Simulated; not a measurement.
The cost of calculations on GeP

GeP has 2 atoms, and is taken here with a charge of +1 and with spin multiplicity 3, which need not be its ground state. A run at the full CI/cc-pVDZ level (45 basis functions) took 48 s, on one NVIDIA H100 GPU and 2 threads of an AMD EPYC 7R13 (Zen 3). Every run below took under a minute.

Neighbour distances: Ge–P 2.30 Å. The geometry need not be a minimum. Single points, run with an electronic-structure code.

Method          Basis                   Energy (hartree)  Correlation energy (hartree)  Wall time  Hardware                                            Notes
LDA             cc-pVDZ (45 functions)  −2413.52477       –                             1.1 s      1 thread, AMD EPYC 7R13 (Zen 3)                     unrestricted
PBE             cc-pVDZ (45 functions)  −2417.48922       –                             2.0 s      1 thread, AMD EPYC 7R13 (Zen 3)                     unrestricted
r²SCAN          cc-pVDZ (45 functions)  −2417.91130       –                             5.5 s      1 thread, AMD EPYC 7R13 (Zen 3)                     unrestricted
HF              cc-pVDZ (45 functions)  −2415.76714       –                             2.7 s      1 thread, AMD EPYC 7R13 (Zen 3)                     unrestricted
B3LYP           cc-pVDZ (45 functions)  −2418.02267       –                             1.4 s      1 thread, AMD EPYC 7R13 (Zen 3)                     unrestricted
PBE0            cc-pVDZ (45 functions)  −2417.56535       –                             3.2 s      1 thread, AMD EPYC 7R13 (Zen 3)                     unrestricted
ωB97M-V         cc-pVDZ (45 functions)  −2417.82754       –                             12 s       1 thread, AMD EPYC 7R13 (Zen 3)                     unrestricted
B2PLYP          cc-pVDZ (45 functions)  −2417.41601       –                             6.0 s      1 thread, AMD EPYC 7R13 (Zen 3)                     19 frozen orbitals; unrestricted
RPA@PBE         cc-pVDZ (45 functions)  −2416.00306       −0.26387                      3.4 s      1 thread, AMD EPYC 7R13 (Zen 3)                     19 frozen orbitals; unrestricted
SC-NEVPT2(6,7)  6-31G (42 functions)    −2415.48701       –                             5.5 s      1 thread, Intel Xeon at 2.6 GHz                     frozen core; restricted open-shell; also forces
CCSD(T)         cc-pVDZ (45 functions)  −2415.92981       −0.16267                      15 s       1 thread, AMD EPYC 7R13 (Zen 3)                     19 frozen orbitals; unrestricted
CCSD(T)         cc-pVTZ (77 functions)  −2416.04678       −0.19685                      44 s       1 thread, Arm Neoverse V1                           19 frozen orbitals; unrestricted; also forces
CCSDT(Q)        cc-pVDZ (45 functions)  −2415.93172       −0.16457                      21 s       1 thread, AMD EPYC 7R13 (Zen 3)                     19 frozen orbitals; unrestricted
CCSDTQ          cc-pVDZ (45 functions)  −2415.93171       −0.16456                      37 s       1 × NVIDIA H100 + 2 threads, AMD EPYC 7R13 (Zen 3)  19 frozen orbitals; unrestricted
full CI         cc-pVDZ (45 functions)  −2415.93170       –                             48 s       1 × NVIDIA H100 + 2 threads, AMD EPYC 7R13 (Zen 3)  19 frozen orbitals; restricted open-shell

No ratio to PBE/cc-pVDZ is drawn for the higher levels, because of different hardware or settings or searches for a lower state. CCSDTQ/cc-pVDZ lies 1.90 millihartree below CCSD(T)/cc-pVDZ.

Another geometry was used too. Neighbour distances: Ge–P 2.43 Å. Single points, computed with an electronic-structure code. Settings: unrestricted.

Method  Basis                   Energy (hartree)  Correlation energy (hartree)  Wall time  Hardware                         Notes
PBE     cc-pVTZ (77 functions)  −2417.56729       –                             4.4 s      1 thread, AMD EPYC 7R43 (Zen 3)
MP2     cc-pVDZ (45 functions)  −2415.88800       −0.12355                      3.6 s      1 thread, Arm Neoverse V2        19 frozen orbitals; density fitting; also forces

No cost ratio is given, since the runs differ in hardware and settings.

The full CI/cc-pVDZ run was launched with:
    dft run in.yaml --threads 2 --pin off --events-out ev --progress --plain --max-ram 24576MiB --backend cuda --devices 0, --max-vram 18GiB

Times are wall-clock times, each measured once on a host shared with other jobs, which makes it rough. Other jobs may have used the GPU too. The program was a development build of December 2026, and later builds may differ in speed. Unless noted, its times include a search for a lower state from other starts. Results belong to these settings; their convergence is not shown here.
